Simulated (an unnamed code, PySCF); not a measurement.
# C5H7FOSi: results and run times by method

C5H7FOSi (SMILES CO[SiH]1C=CC=C1F) has 15 atoms, and is taken here as neutral and with spin multiplicity 1.

Neighbour distances include: Si–O 1.62 Å, Si–C 1.89 Å, C–F 1.35 Å, C–O 1.40 Å. Single points, run with the unnamed code. Each run used 2 threads of an Arm Neoverse V2.
- r²SCAN-D4 (def2-SVP, 151 functions; no search from other starts): 3.6 s; energy −658.68644 hartree, HOMO–LUMO gap 3.20 eV
- HF (STO-3G, 51 functions): 0.30 s; energy −648.55167 hartree

No cost ratio is given, since the runs differ in settings.

Another geometry was used too. Neighbour distances include: Si–O 1.62 Å, Si–C 1.88 to 1.91 Å, C–F 1.35 Å, C–O 1.40 Å. NMR calculation, computed with PySCF 2.14.0 (with in-house routines). Settings: pcSseg-1 (178 functions); density fitting; PBE0. Result: mean C shielding 57.4 ppm, mean H shielding 26.63 ppm, HOMO–LUMO gap 4.87 eV.

The r²SCAN-D4/def2-SVP run was launched with `dft run input.yaml --threads 2 --pin off --max-ram 5220MiB --events-out events.jsonl --progress --plain --runs-dir runs`.

Each time is the wall time of a single run on a shared host, where other jobs can slow it. The times of the unnamed code are those of a development build of December 2026. Unless noted, its times include a search for a lower state from other starts. The results hold for the settings shown, and need not be converged.
